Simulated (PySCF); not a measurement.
# C5H10F2 at 4 levels of theory: results, times and hardware

C5H10F2 (SMILES CC(C)(C)C(F)F) has 17 atoms, and is taken here as neutral and with spin multiplicity 1. An NMR calculation at the PBE0/pcSseg-2 level (392 basis functions) needed 3.5 min in PySCF, on 2 threads of an Intel Xeon at 2.5 GHz. Every run below took under five minutes.

Neighbour distances: C–F 1.36 Å, C–C 1.52 to 1.53 Å, C–H 1.09 to 1.10 Å. NMR calculations, run with PySCF 2.14.0 (with in-house routines). Settings: pcSseg-2 (392 functions); density fitting. Each one ran with 2 threads of an Intel Xeon at 2.5 GHz.

| Method | Mean C shielding (ppm) | Mean H shielding (ppm) | HOMO–LUMO gap (eV) | Wall time | Notes |
| --- | --- | --- | --- | --- | --- |
| KT3 | 134.7 | 30.21 | 7.33 | 4.0 min |  |
| B97-2 | 136.6 | 30.21 | 9.35 | 2.9 min |  |
| PBE0 | 137.0 | 30.12 | 9.58 | 3.5 min | also field gradients |
| ωB97X-D | 136.8 | 30.21 | 13.16 | 3.7 min |  |

With matching settings and hardware, ωB97X-D took about as long as KT3. No ratio to KT3 is drawn for PBE0, since the runs differ in settings.

Times are wall-clock times, each measured once on a shared host, where other jobs can slow it. Results belong to these settings; their convergence is not shown here.
